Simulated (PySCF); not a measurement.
# How long does B3LYP take for C5H5Ce?

C5H5Ce has 11 atoms, and is taken here with a charge of +2 and with spin multiplicity 1. A run at the B3LYP level (128 basis functions) finished in 10 s in PySCF, on 2 threads of an Arm Neoverse V1, building on an earlier run. Every run below took under a minute.

Neighbour distances: Ce–C 2.64 Å, C–C 1.42 Å, C–H 1.10 Å. Single points with forces, computed with PySCF 2.14.0. Settings: Ce lcecp-1-SVP with ECP47, C def2-SVP, H def2-SVP (128 functions); density fitting; one f electron in the core, outside the multiplicity; started from an earlier run. Each run used 2 threads of an Arm Neoverse V1.
- BP86: 11 s; energy −225.09004 hartree, HOMO–LUMO gap 2.91 eV
- revPBE: 16 s; energy −225.03122 hartree, HOMO–LUMO gap 2.89 eV
- B3LYP: 10 s; energy −225.04217 hartree, HOMO–LUMO gap 4.16 eV
- TPSSh: 23 s; energy −225.06970 hartree, HOMO–LUMO gap 3.72 eV
- ωB97X: 17 s; energy −224.98164 hartree, HOMO–LUMO gap 8.91 eV

No ratio to BP86 is drawn for B3LYP, TPSSh or ωB97X, because of a start from an earlier run.

The B3LYP run was launched with `OMP_NUM_THREADS=2 python run.py`.

Times are wall-clock times, each measured once on a shared host, where other jobs can slow it. The results hold for the settings shown, and need not be converged.
